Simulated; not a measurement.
# The cost of calculations on CHBInO

CHBInO (SMILES B=[C]1[O][In]1) has 5 atoms, and is taken here as neutral and with spin multiplicity 2. A run at the r²SCAN-D4/def2-SVP level (73 basis functions) took 2.6 s, on 1 thread of an Intel Xeon 6975P-C (Granite Rapids). Every run below took under ten seconds.

Neighbour distances include: In–O 2.29 Å, In–C 2.45 Å, C–O 1.26 Å, B–C 1.37 Å. Single points, run with an electronic-structure code. Settings: unrestricted. Hardware for each run: 1 thread of an Intel Xeon 6975P-C (Granite Rapids).
- r²SCAN-D4 (def2-SVP, 73 functions; no search from other starts; core potential): 2.6 s; energy −328.75074 hartree
- HF (STO-3G, 43 functions): 3.3 s; energy −5818.95483 hartree

No cost ratio is given, since the runs differ in settings.

The r²SCAN-D4/def2-SVP run was launched with `dft run input.yaml --threads 1 --pin off --max-ram 2610MiB --events-out events.jsonl --progress --plain --runs-dir runs`.

Times are wall-clock times, each measured once on a host shared with other jobs, which makes it rough. The program was a development build of December 2026, and later builds may differ in speed. Unless noted, its times include a search for a lower state from other starts. Results belong to these settings; their convergence is not shown here.
